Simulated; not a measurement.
# How long does PBE0 take for CH7OSbSi?

CH7OSbSi (SMILES C[SiH](O)[SbH2]) has 11 atoms, and is taken here as neutral and with spin multiplicity 3, which need not be its ground state. A run at the PBE0/def2-TZVPD level (239 basis functions) took 45 s, on 2 threads of an Arm Neoverse V1. Every run below took under a minute.

Neighbour distances include: Si–Sb 2.58 Å, Si–O 1.68 Å, Si–C 1.88 Å, Sb–H 1.72 Å. Single point, run with an electronic-structure code. Settings: def2-TZVPD (239 functions); unrestricted; core potential. PBE0 took 45 s on 2 threads of an Arm Neoverse V1. Result: energy −646.98181 hartree.

Another geometry was used too. Neighbour distances include: Si–Sb 2.52 Å, Si–O 1.64 Å, Si–C 1.90 Å, Sb–H 1.69 to 1.70 Å. Single point, run with an electronic-structure code. Settings: def2-SVP (107 functions); unrestricted; no search from other starts; core potential. r²SCAN-D4 took 5.4 s on 2 threads of an Arm Neoverse V1. Result: energy −646.96529 hartree.

The PBE0/def2-TZVPD run was launched with `dft run input.yaml --threads 2 --pin off --max-ram 4350MiB --events-out events.jsonl --progress --plain --runs-dir runs`.

Times are wall-clock times, each measured once on a host shared with other jobs, which makes it rough. The times of the program are those of a development build of December 2026. Unless noted, its times include a search for a lower state from other starts. Results belong to these settings; their convergence is not shown here.
